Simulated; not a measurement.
# Na2Ba8Sn6O24: results and run times by method

The system is a supercell of composition Na2Ba8Sn6O24. A run at the HSE06 level (40 atoms, 1×1×1 shifted k mesh) finished in 45 s, on one NVIDIA GB200 GPU and 8 threads of an Arm Neoverse V2. Every run below took under a minute.

Cell: 40 atoms, edges of 8.244 Å, angles of 90°, 14.01 Å³ per atom. Single points with forces, populations and analysis of states, run with an electronic-structure code. Settings: a 1×1×1 shifted k mesh; spin-polarised; symmetry off. Hardware for each run: one NVIDIA GB200 GPU and 8 threads of an Arm Neoverse V2.
- r²SCAN (plane waves to 500 eV with PAW): 4.0 s; gap 0.15 eV, largest force 0.077 eV/Å, net moment 6.00 μB
- HSE06 (plane waves to 420 eV with PAW): 45 s; gap 0.58 eV, largest force 0.737 eV/Å, net moment 6.00 μB

No ratio is drawn from the two times, since the runs differ in settings. At one k point in this cell, the results of HSE06 may be off.

The HSE06 run was launched with `dft run in.yaml --threads 8 --pin off --max-ram 118750MiB --runs-dir r --events-out ev --progress --plain --backend cuda --devices 0, --max-vram 170GiB`.

Times are wall-clock times, each measured once on a host shared with other jobs, which makes it rough. Other jobs may have used the GPU too. The program was a development build of December 2026, and later builds may differ in speed. With spin, its times can include a search for a lower state. Gaps lie between the cell's highest filled and lowest empty level on the k mesh. The 1×1×1 mesh is coarse, and a denser one would cost more. Results belong to these settings; their convergence is not shown here.
